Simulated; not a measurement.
# What PBEsol and HSE06 cost for MgB32N32

The system is a supercell of composition MgB32N32. A run at the HSE06 level (65 atoms, 1×1×1 shifted k mesh) finished in 52 s, on 7 threads of an Arm Neoverse V2.

Starting cell: 65 atoms, edges of 7.212 Å, angles of 90°, 5.77 Å³ per atom. Relaxation of the atoms, run with an electronic-structure code. Further output: populations. Settings: plane waves to 420 eV with PAW; a 1×1×1 shifted k mesh; no spin polarisation; symmetry off. PBEsol took 65 s on 7 threads of an Arm Neoverse V2. Result: gap 2.32 eV.

Cell: 65 atoms, edges of 7.212 Å, angles of 90°, 5.77 Å³ per atom. Its atoms' positions may differ from those above. Single point with forces, populations and analysis of states, run with an electronic-structure code. Settings: plane waves to 420 eV with PAW; a 1×1×1 shifted k mesh; no spin polarisation; symmetry off. HSE06 took 52 s on 7 threads of an Arm Neoverse V2. Result: gap 3.47 eV, largest force 0.596 eV/Å.

The forces show that the atoms are well away from equilibrium.

The HSE06 run was launched with `dft run in.yaml --threads 7 --pin off --max-ram 13300MiB --runs-dir r --events-out ev --progress --plain`.

Times are wall-clock times, each measured once on a shared host, where other jobs can slow it. The program was a development build of December 2026, and later builds may differ in speed. Gaps lie between the cell's highest filled and lowest empty level on the k mesh. The 1×1×1 mesh is coarse, and a denser one would cost more. The results hold for the settings shown, and need not be converged.
